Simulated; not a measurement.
# Ge12NH23 at 2 levels of theory: results, times and hardware

Ge12NH23 has 36 atoms, and is taken here as neutral and with spin multiplicity 3, which need not be its ground state. A run at the PBE0-D4/def2-SVP level (513 basis functions) needed 16 s, on one NVIDIA H100 GPU and 2 threads of an AMD EPYC 7R13 (Zen 3).

Neighbour distances: Ge–Ge 2.44 to 2.46 Å, Ge–N 1.87 Å, Ge–H 1.55 to 1.56 Å, N–H 1.03 Å. Single points, computed with an electronic-structure code. Settings: def2-SVP (513 functions); unrestricted; no search from other starts; density fitting. Each run used one NVIDIA H100 GPU and 2 threads of an AMD EPYC 7R13 (Zen 3).

| Method | Energy (hartree) | Wall time | Notes |
| --- | --- | --- | --- |
| PBE-D4 | −24985.64485 | 10 s | started from an earlier run |
| PBE0-D4 | −24986.31873 | 16 s |  |

No ratio is drawn from the two times, since the runs differ in settings.

The PBE0-D4 run was launched with `dft run in.yaml --threads 2 --pin off --events-out ev --progress --plain --max-ram 32768MiB --backend cuda --devices 0, --max-vram 18GiB`.

Times are wall-clock times, each measured once on a host shared with other jobs, which makes it rough. Other jobs may have used the GPU too. The times of the program are those of a development build of December 2026. The results hold for the settings shown, and need not be converged.
